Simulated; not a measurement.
# What PBE and r²SCAN cost for MgSc2Cd

The system is a crystal of composition MgSc2Cd. A relaxation of cell and atoms at the r²SCAN level (4 atoms, 12×12×12 k mesh) took 76 s, on 1 thread of an Arm Neoverse V1. Every run below took under five minutes.

Starting cell: 4 atoms, space group Fm-3m, edges of 5.021 Å, angles of 60°, 22.38 Å³ per atom. Relaxations of cell and atoms, run with an electronic-structure code. Settings: a 12×12×12 k mesh; no spin polarisation. Each one ran with 1 thread of an Arm Neoverse V1.
- PBE (plane waves to 420 eV with PAW): 48 s; relaxed volume 22.57 Å³/atom, no gap
- r²SCAN (plane waves to 500 eV with PAW): 76 s; relaxed volume 22.33 Å³/atom, no gap

No ratio is drawn from the two times, since the runs differ in settings.

The r²SCAN run was launched with `dft run input.yaml --threads 1 --pin off --max-ram 2560MiB --backend cpu --events-out ev --progress --plain --runs-dir out`.

Times are wall-clock times, each measured once on a shared host, where other jobs can slow it. The program was a development build of December 2026, and later builds may differ in speed. Results belong to these settings; their convergence is not shown here.
